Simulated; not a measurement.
# Timings for C2H5BSi: PBE, CCSD(T) and more

C2H5BSi has 9 atoms, and is taken here as neutral and with spin multiplicity 1. A run at the CCSD(T)/def2-TZVPP level (205 basis functions) took 80 s, on 2 threads of an Arm Neoverse V1.

Neighbour distances include: Si–C 2.03 Å, B–Si 1.83 Å, C–C 1.47 Å, B–C 1.35 Å. Single points, run with an electronic-structure code. Settings: def2-TZVPP (205 functions). Each one ran with 2 threads of an Arm Neoverse V1.

| Method | Energy (hartree) | Correlation energy (hartree) | HOMO–LUMO gap (eV) | Wall time | Notes |
| --- | --- | --- | --- | --- | --- |
| PBE-D4 | −393.18875 | – | – | 2.7 s |  |
| r²SCAN-D4 | −393.38949 | – | – | 7.0 s |  |
| B3LYP-D4 | −393.52135 | – | – | 4.6 s |  |
| PBE0-D4 | −393.22890 | – | 4.33 | 5.5 s |  |
| ωB97M-V | −393.40339 | – | – | 13 s |  |
| CCSD(T) | −392.78875 | −0.61735 | – | 80 s | 8 frozen orbitals |

With matching settings and hardware, r²SCAN-D4 took about 2.6 times as long as PBE-D4, ωB97M-V about 4.9 times and CCSD(T) about 30 times.

The CCSD(T) run was launched with `dft run in.yaml --threads 2 --pin off --events-out ev --progress --plain --max-ram 4352MiB`.

Times are wall-clock times, each measured once on a shared host, where other jobs can slow it. The times of the program are those of a development build of December 2026. Unless noted, its times include a search for a lower state from other starts. Results belong to these settings; their convergence is not shown here.
